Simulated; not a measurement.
# C8H4N2: results and run times by method

C8H4N2 (SMILES C#Cc1ccc(C#N)cn1) has 14 atoms, and is taken here as neutral and with spin multiplicity 1. A run at the CCSD(T)/def2-SVP level (160 basis functions) needed 3.0 min, on 2 threads of an Intel Xeon at 2.5 GHz (Skylake/Cascade Lake).

Neighbour distances: C–N 1.16 to 1.35 Å, C–C 1.21 to 1.44 Å, C–H 1.07 to 1.10 Å. Single points, run with an electronic-structure code. Each run used 2 threads of an Intel Xeon at 2.5 GHz (Skylake/Cascade Lake).

| Method | Basis | Energy (hartree) | Correlation energy (hartree) | Wall time | Notes |
| --- | --- | --- | --- | --- | --- |
| MP2 | def2-TZVPP (366 functions) | −415.83629 | −1.59556 | 55 s | 10 frozen orbitals |
| CCSD(T) | def2-SVP (160 functions) | −415.19421 | −1.41678 | 3.0 min | 10 frozen orbitals |

No cost ratio is given, since the runs differ in settings.

Another geometry was used too. Neighbour distances: C–N 1.15 to 1.33 Å, C–C 1.20 to 1.42 Å, C–H 1.05 to 1.08 Å. Single point, run with an electronic-structure code. Settings: def2-SVP (160 functions); no search from other starts. r²SCAN-D4 took 7.8 s on 2 threads of an Intel Xeon at 2.5 GHz (Skylake/Cascade Lake). Result: energy −416.11820 hartree, HOMO–LUMO gap 3.80 eV.

The CCSD(T)/def2-SVP run was launched with `dft run input.yaml --threads 2 --pin off --max-ram 5220MiB --events-out events.jsonl --progress --plain --runs-dir runs`.

Times are wall-clock times, each measured once on a shared host, where other jobs can slow it. The times of the program are those of a development build of December 2026. Unless noted, its times include a search for a lower state from other starts. The results hold for the settings shown, and need not be converged.
